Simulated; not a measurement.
The cost of calculations on SrRu2As2

The system is a crystal of composition SrRu2As2. A relaxation of cell and atoms at the r²SCAN level (5 atoms, 9×9×9 k mesh) finished in 86 s, on 2 threads of an Arm Neoverse V2. Every run below took under five minutes.

Starting cell: 5 atoms, space group I4/mmm, edges of 6.420 Å, angles of 142°, 142° and 54.8°, 19.87 Å³ per atom. Relaxations of cell and atoms, run with an electronic-structure code. Settings: no spin polarisation.

Method  Basis        k mesh    Relaxed volume (Å³/atom)  Gap (eV)  Wall time  Hardware                                        Notes
BLYP    PAW, 420 eV  9×9×9     21.46                     none      21 s       2 threads, Intel Xeon 6975P-C (Granite Rapids)
RPBE    PAW, 420 eV  9×9×9     20.72                     none      24 s       2 threads, Intel Xeon 6975P-C (Granite Rapids)
r²SCAN  PAW, 500 eV  9×9×9     19.86                     none      86 s       2 threads, Arm Neoverse V2
r²SCAN  PAW, 500 eV  12×12×12  19.87                     none      2.2 min    4 threads, Arm Neoverse V1                      also fields on a grid

No ratio to BLYP is drawn for r²SCAN (9×9×9 mesh) or r²SCAN (12×12×12 mesh), since the runs differ in hardware and settings.

The r²SCAN (9×9×9 mesh) run was launched with:
    dft run input.yaml --threads 2 --pin off --max-ram 5632MiB --backend cpu --events-out ev --progress --plain --runs-dir out

Times are wall-clock times, each measured once on a host shared with other jobs, which makes it rough. The times of the program are those of a development build of December 2026. Results belong to these settings; their convergence is not shown here.
